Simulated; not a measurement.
# What r²SCAN and PBE0 cost for GaSiH3ClF

GaSiH3ClF (SMILES F[SiH2][GaH][Cl]) has 7 atoms, and is taken here as neutral and with spin multiplicity 3, which need not be its ground state. A run at the PBE0/def2-TZVPD level (210 basis functions) took 19 s, on 1 thread of an Intel Xeon 6975P-C (Granite Rapids). Every run below took under a minute.

Neighbour distances include: Ga–Cl 2.17 Å, Ga–Si 2.40 Å, Si–F 1.63 Å, Ga–H 1.56 Å. Single point, run with an electronic-structure code. Settings: def2-TZVPD (210 functions); unrestricted. PBE0 took 19 s on 1 thread of an Intel Xeon 6975P-C (Granite Rapids). Result: energy −2775.60897 hartree.

Another geometry was used too. Neighbour distances include: Ga–Cl 2.10 Å, Ga–Si 2.42 Å, Si–F 1.62 Å, Ga–H 1.62 Å. Single point, computed with an electronic-structure code. Settings: def2-SVP (97 functions); unrestricted; no search from other starts. r²SCAN-D4 took 3.3 s on 1 thread of an Intel Xeon 6975P-C (Granite Rapids). Result: energy −2775.49282 hartree.

The PBE0/def2-TZVPD run was launched with `dft run input.yaml --threads 1 --pin off --max-ram 2610MiB --events-out events.jsonl --progress --plain --runs-dir runs`.

Times are wall-clock times, each measured once on a shared host, where other jobs can slow it. The program was a development build of December 2026, and later builds may differ in speed. Unless noted, its times include a search for a lower state from other starts. Results belong to these settings; their convergence is not shown here.
